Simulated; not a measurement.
# Timings for Ca4LaB3O10: r²SCAN, HSE06 and more

The system is a crystal of composition Ca4LaB3O10. A run at the HSE06 level (18 atoms, 2×2×4 k mesh) took 3.6 min, on 6 threads of an Intel Xeon Platinum 8375C (Ice Lake). Every run below took under five minutes.

Cell: 18 atoms, space group Cm, edges of 8.993, 8.993 and 3.622 Å, angles of 95.1°, 95.1° and 126.1°, 12.90 Å³ per atom. Single points with forces, stress, DOS, Bader charges, populations and fields on a grid, run with an electronic-structure code. Settings: no spin polarisation. Hardware for each run: 6 threads of an Intel Xeon Platinum 8375C (Ice Lake).

| Method | Basis | k mesh | Gap (eV) | Pressure (GPa) | Largest force (eV/Å) | Wall time | Notes |
| --- | --- | --- | --- | --- | --- | --- | --- |
| r²SCAN | PAW (an earlier set), 500 eV | 2×2×2 | 4.96 | 0.0 | 0.005 | 66 s | also bands on a path |
| HSE06 | PAW (an earlier set), 420 eV | 2×2×4 | 6.07 | −0.1 | 0.419 | 3.6 min | also bands on a path |
| PBE0 | PAW (an earlier set), 420 eV | 2×2×4 | 6.80 | −0.2 | 0.408 | 1.8 min |  |

No ratio to r²SCAN is drawn for HSE06 or PBE0, since the runs differ in settings.

Starting cell: 18 atoms, space group Cm, edges of 9.035, 9.035 and 3.623 Å, angles of 95.1°, 95.1° and 126.1°, 13.01 Å³ per atom. Relaxation of cell and atoms, computed with an electronic-structure code. Settings: plane waves to 500 eV with PAW (an earlier set); a 2×2×2 k mesh; no spin polarisation. r²SCAN took 38 s on 6 threads of an Intel Xeon Platinum 8375C (Ice Lake). Result: relaxed volume 12.90 Å³/atom, gap 4.96 eV.

The HSE06 run was launched with `dft run input.yaml --threads 6 --pin off --max-ram 14336MiB --backend cpu --events-out ev --progress --plain --runs-dir out`.

Times are wall-clock times, each measured once on a shared host, where other jobs can slow it. The program was a development build of December 2026, and later builds may differ in speed. Gaps are read on the k mesh, which can miss the band edges. The 2×2×2 mesh is coarse, and a denser one would cost more. Results belong to these settings; their convergence is not shown here.
